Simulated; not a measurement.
# Timings for C2H6ClLiSi: HF and r²SCAN

C2H6ClLiSi (SMILES CC[SiH+][Li-][Cl]) has 11 atoms, and is taken here as neutral and with spin multiplicity 1. A run at the r²SCAN-D4/def2-SVP level (103 basis functions) needed 2.5 s, on 2 threads of an Arm Neoverse V1. Every run below took under ten seconds.

Neighbour distances include: Si–C 1.92 Å, Li–Cl 2.00 Å, Li–Si 2.56 Å, C–C 1.53 Å. Single points, computed with an electronic-structure code. Each run used 2 threads of an Arm Neoverse V1.

| Method | Basis | Energy (hartree) | Wall time | Notes |
| --- | --- | --- | --- | --- |
| r²SCAN-D4 | def2-SVP (103 functions) | −836.63708 | 2.5 s | no search from other starts |
| HF | STO-3G (39 functions) | −825.91547 | 0.26 s |  |

No ratio is drawn from the two times, since the runs differ in settings.

The r²SCAN-D4/def2-SVP run was launched with `dft run input.yaml --threads 2 --pin off --max-ram 4350MiB --events-out events.jsonl --progress --plain --runs-dir runs`.

Times are wall-clock times, each measured once on a shared host, where other jobs can slow it. The program was a development build of December 2026, and later builds may differ in speed. Unless noted, its times include a search for a lower state from other starts. The results hold for the settings shown, and need not be converged.
